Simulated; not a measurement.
ZnS at 3 levels of theory: results, times and hardware

The system is a periodic cell of composition ZnS. A run at the r²SCAN level (40 atoms, 8×8×1 k mesh) needed 8.8 min, on 1 thread of an Intel Xeon Platinum 8259CL (Cascade Lake). Every run below took under ten minutes.

Cell: 40 atoms, space group P6_3mc, edges of 3.809, 3.809 and 62.264 Å, angles of 90°, 90° and 120°, 19.55 Å³ per atom. Single points with forces, stress, populations and field gradients, computed with an electronic-structure code. Settings: an 8×8×1 k mesh; no spin polarisation. Hardware for each run: 1 thread of an Intel Xeon Platinum 8259CL (Cascade Lake).

Method  Basis        Gap (eV)  Pressure (GPa)  Largest force (eV/Å)  Wall time  Notes
LDA     PAW, 420 eV  1.90      −4.0            0.014                 6.3 min    also fields on a grid
PBE     PAW, 420 eV  2.15      2.3             0.009                 5.2 min    also fields on a grid
r²SCAN  PAW, 500 eV  2.71      0.0             0.008                 8.8 min

No ratio to PBE is drawn for r²SCAN, since the runs differ in settings.

The r²SCAN run was launched with:
    dft run input.yaml --threads 1 --pin off --max-ram 3072MiB --backend cpu --events-out ev --progress --plain --runs-dir out

Each time is the wall time of a single run on a shared host, where other jobs can slow it. The program was a development build of December 2026, and later builds may differ in speed. Gaps are read on the k mesh, which can miss the band edges. Results belong to these settings; their convergence is not shown here.
